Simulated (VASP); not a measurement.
What PBEsol and PBE0 cost for CsC

The system is a crystal of composition CsC. A run at the PBE0 level (2 atoms, 4×4×3 k mesh) needed 2.9 min in VASP, with 1 MPI rank on an Intel Xeon Platinum 8488C (Sapphire Rapids). Every run below took under five minutes.

Cell: 2 atoms, space group P6/mmm, edges of 3.929, 3.929 and 5.824 Å, angles of 90°, 90° and 120°, 38.94 Å³ per atom. Single points with forces and stress, computed with VASP 6.6.1. Settings: plane waves to 520 eV with PAW (C, Cs_sv); no spin polarisation. Each one ran with 1 MPI rank on an Intel Xeon Platinum 8488C (Sapphire Rapids).

Method  k mesh  Gap (eV)  Pressure (GPa)  Wall time
PBEsol  7×7×4   none      −2.2            19 s
PBE0    4×4×3   none      −1.8            2.9 min

No ratio is drawn from the two times, since the runs differ in settings. The time of PBE0 includes a first step with PBE, which took 6.9 s. A busy host probably lengthened the run of PBEsol.

Each step of the PBE0 run was launched with:
    mpirun -np 1 vasp_std > vasp.out

Each time is the wall time of a single run on a shared host, where other jobs can slow it. The 4×4×3 mesh is coarse, and a denser one would cost more. The results hold for the settings shown, and need not be converged.
